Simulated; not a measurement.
# AlPH6O at 2 levels of theory: results, times and hardware

AlPH6O has 9 atoms, and is taken here as neutral and with spin multiplicity 1. A geometry optimisation at the B3LYP-D4/6-31G* level (65 basis functions) finished in 32 s, on 1 thread of an Arm Neoverse V2. Every run below took under a minute.

Neighbour distances at the start: Al–P 2.30 Å, P–H 1.42 Å, Al–H 1.59 Å, O–H 0.97 to 0.99 Å. No bond of normal length joins AlPH4 and H2O, which come within 2.62 Å. Geometry optimisation, run with an electronic-structure code. Settings: 6-31G* (65 functions). B3LYP-D4 took 32 s on 1 thread of an Arm Neoverse V2. Result: energy −662.63526 hartree, dipole 3.56 D.

Neighbour distances at the start: Al–P 2.30 Å, P–H 1.44 Å, Al–H 1.60 Å, O–H 0.98 Å. No bond of normal length joins AlPH4 and H2O, which come within 2.21 Å. Geometry optimisation, computed with an electronic-structure code. Settings: def2-SVP (80 functions). PBE-D4 took 15 s on 2 threads of an AMD EPYC 7R13 (Zen 3). Result: energy −661.99449 hartree, dipole 4.86 D.

The B3LYP-D4/6-31G* run was launched with `dft run input.yaml --threads 1 --pin off --max-ram 2048MiB --backend cpu --events-out ev --progress --plain --runs-dir out`.

Times are wall-clock times, each measured once on a host shared with other jobs, which makes it rough. The program was a development build of December 2026, and later builds may differ in speed. Unless noted, its times include a search for a lower state from other starts. The results hold for the settings shown, and need not be converged.
